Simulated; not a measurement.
What PBE and CCSD(T) cost for C2HO

C2HO has 4 atoms, and is taken here with a charge of −1 and with spin multiplicity 1. A run at the CCSD(T)/def2-TZVPPD level (131 basis functions) finished in 8.0 s, on 2 threads of an Arm Neoverse V2. Every run below took under ten seconds.

Neighbour distances: C–O 1.70 Å, C–C 1.31 Å, O–H 0.96 Å. Single points, run with an electronic-structure code. Settings: def2-TZVPPD (131 functions). Each one ran with 2 threads of an Arm Neoverse V2.

Method     Energy (hartree)  Correlation energy (hartree)  HOMO–LUMO gap (eV)  Wall time  Notes
PBE-D4     −151.74315        –                             –                   0.81 s
r²SCAN-D4  −151.82782        –                             –                   1.6 s
B3LYP-D4   −151.92137        –                             –                   1.1 s
PBE0-D4    −151.73436        –                             4.93                0.85 s
ωB97M-V    −151.87231        –                             –                   2.8 s
CCSD(T)    −151.62060        −0.58866                      –                   8.0 s      3 frozen orbitals

At the same numerical settings on the same kind of machine, ωB97M-V took about 1.7 times as long as r²SCAN-D4, and CCSD(T) about 5.0 times. No ratio to r²SCAN-D4 is drawn for PBE0-D4, because of a very short run.

The CCSD(T) run was launched with:
    dft run in.yaml --threads 2 --pin off --events-out ev --progress --plain --max-ram 4352MiB

Each time is the wall time of a single run on a shared host, where other jobs can slow it. The times of the program are those of a development build of December 2026. Unless noted, its times include a search for a lower state from other starts. The results hold for the settings shown, and need not be converged.
